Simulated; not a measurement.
# The cost of calculations on C6H19AlO4Zr

C6H19AlO4Zr has 31 atoms, and is taken here as neutral and with spin multiplicity 1. A run at the MP2/def2-TZVPP level finished in 34 s, on 8 threads of an Intel Xeon Platinum 8488C (Sapphire Rapids).

Neighbour distances include: Zr–Al 3.69 Å, Zr–O 1.92 to 1.98 Å, Al–O 1.89 Å, Al–C 1.97 to 2.14 Å. The geometry comes from a search for a transition state. Single points, run with an electronic-structure code. Settings: def2-TZVPP; core potential. Each one ran with 8 threads of an Intel Xeon Platinum 8488C (Sapphire Rapids).

| Method | Energy (hartree) | Dipole (D) | Wall time | Notes |
| --- | --- | --- | --- | --- |
| LDA | −825.39817 | 2.61 | 9.2 s | also forces |
| PBE-D4 | −830.22247 | 2.63 | 9.9 s | also forces |
| B97M-V | −830.84651 | 2.73 | 30 s | also forces |
| r²SCAN-D4 | −830.69503 | 2.68 | 13 s | also forces |
| B3LYP-D4 | −831.08287 | 2.72 | 23 s | also forces |
| PBE0-D4 | −830.25425 | 2.71 | 21 s | also forces |
| ωB97M-V | −830.64462 | 2.86 | 49 s | also forces |
| B2PLYP | −830.35289 | – | 37 s |  |
| MP2 | −829.16872 | – | 34 s |  |

On like hardware and at like settings, r²SCAN-D4 took about 1.3 times as long as PBE-D4, and ωB97M-V about 4.9 times. No ratio to PBE-D4 is drawn for B2PLYP or MP2, since the runs differ in settings.

The MP2 run was launched with `dft run input.yaml --threads 8 --pin off --max-ram 18432MiB --backend cpu --events-out ev --progress --plain --runs-dir out`.

Times are wall-clock times, each measured once on a host shared with other jobs, which makes it rough. The program was a development build of December 2026, and later builds may differ in speed. Unless noted, its times include a search for a lower state from other starts. The results hold for the settings shown, and need not be converged.
